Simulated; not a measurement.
# How long does r²SCAN take for Y2ZnS4?

The system is a crystal of composition Y2ZnS4. A run at the r²SCAN level (14 atoms, 5×5×5 k mesh) took 24 s, on 1 thread of an AMD EPYC 9R14 (Zen 4). Every run below took under a minute.

Cell: 14 atoms, space group Fd-3m, edges of 7.801 Å, angles of 60°, 23.98 Å³ per atom. Single points with forces, stress, populations and field gradients, run with an electronic-structure code. Settings: a 5×5×5 k mesh; no spin polarisation. Hardware for each run: 1 thread of an AMD EPYC 9R14 (Zen 4).
- PBE (plane waves to 420 eV with PAW): 12 s; gap 0.69 eV, pressure −0.3 GPa, largest force 0.060 eV/Å
- r²SCAN (plane waves to 500 eV with PAW): 24 s; gap 1.12 eV, pressure −1.1 GPa, largest force 0.019 eV/Å

No ratio is drawn from the two times, since the runs differ in settings.

The r²SCAN run was launched with `dft run input.yaml --threads 1 --pin off --max-ram 3072MiB --backend cpu --events-out ev --progress --plain --runs-dir out`.

Each time is the wall time of a single run on a shared host, where other jobs can slow it. The times of the program are those of a development build of December 2026. Gaps are read on the k mesh, which can miss the band edges. Results belong to these settings; their convergence is not shown here.
